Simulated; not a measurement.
How long does CCSDT(Q) take for Zr2?

Zr2 has 2 atoms, and is taken here with a charge of +1 and with spin multiplicity 2. A run at the CCSDT(Q)/def2-TZVPP level (112 basis functions) took 79 s, on one NVIDIA H100 GPU and 2 threads of an AMD EPYC 7R13 (Zen 3). Every run below took under five minutes.

Neighbour distances: Zr–Zr 2.23 Å. Single points, computed with an electronic-structure code. Settings: core potential.

Method          Basis                       Energy (hartree)  Correlation energy (hartree)  Wall time  Hardware                                             Notes
PBE             def2-TZVPP (112 functions)  −93.72944         –                             9.5 s      1 × NVIDIA H100 + 2 threads, AMD EPYC 7R13 (Zen 3)   unrestricted
r²SCAN          def2-TZVPP (112 functions)  −93.73021         –                             31 s       1 × NVIDIA H100 + 2 threads, AMD EPYC 7R13 (Zen 3)   unrestricted; also forces
HF              def2-TZVPP (112 functions)  −92.66987         –                             35 s       1 thread, AMD EPYC 7R13 (Zen 3)                      unrestricted
B3LYP           def2-TZVPP (112 functions)  −93.72821         –                             3.4 s      1 × NVIDIA H100 + 2 threads, AMD EPYC 7R13 (Zen 3)   unrestricted
PBE0            def2-TZVPP (112 functions)  −93.67159         –                             4.6 s      1 × NVIDIA H100 + 2 threads, AMD EPYC 7R13 (Zen 3)   unrestricted; also forces
ωB97X-V         def2-TZVPP (112 functions)  −93.60281         –                             9.5 s      1 × NVIDIA H100 + 2 threads, AMD EPYC 7R13 (Zen 3)   unrestricted
B2PLYP          def2-TZVPP (112 functions)  −93.39637         –                             6.5 s      1 × NVIDIA H100 + 2 threads, AMD EPYC 7R13 (Zen 3)   8 frozen orbitals; unrestricted
RPA@PBE         def2-TZVPP (112 functions)  −92.98836         −0.34098                      8.0 s      1 × NVIDIA H100 + 2 threads, AMD EPYC 7R13 (Zen 3)   8 frozen orbitals; unrestricted
SC-NEVPT2(7,9)  def2-SVP (62 functions)     −92.81418         –                             49 s       1 thread, Intel Xeon Platinum 8259CL (Cascade Lake)  frozen core; restricted open-shell
CCSD(T)         def2-TZVPP (112 functions)  −92.89118         −0.22668                      36 s       1 × NVIDIA H100 + 2 threads, AMD EPYC 7R13 (Zen 3)   8 frozen orbitals; restricted open-shell; also forces
CCSDT(Q)        def2-TZVPP (112 functions)  −92.89433         −0.22983                      79 s       1 × NVIDIA H100 + 2 threads, AMD EPYC 7R13 (Zen 3)   8 frozen orbitals; restricted open-shell

No ratio to PBE/def2-TZVPP is drawn for the higher levels, because of different hardware or settings or searches for a lower state. ⟨S²⟩ of the unrestricted determinant reaches 1.37, against 0.75 for a pure spin state. CCSDT(Q)/def2-TZVPP lies 3.15 millihartree below CCSD(T)/def2-TZVPP. The T1 diagnostic reaches 0.057, so coupled cluster is less dependable here than usual.

The CCSDT(Q)/def2-TZVPP run was launched with:
    dft run in.yaml --threads 2 --pin off --events-out ev --progress --plain --max-ram 24576MiB --backend cuda --devices 0, --max-vram 18GiB

Times are wall-clock times, each measured once on a host shared with other jobs, which makes it rough. Other jobs may have used the GPU too. The program was a development build of December 2026, and later builds may differ in speed. Unless noted, its times include a search for a lower state from other starts. Results belong to these settings; their convergence is not shown here.
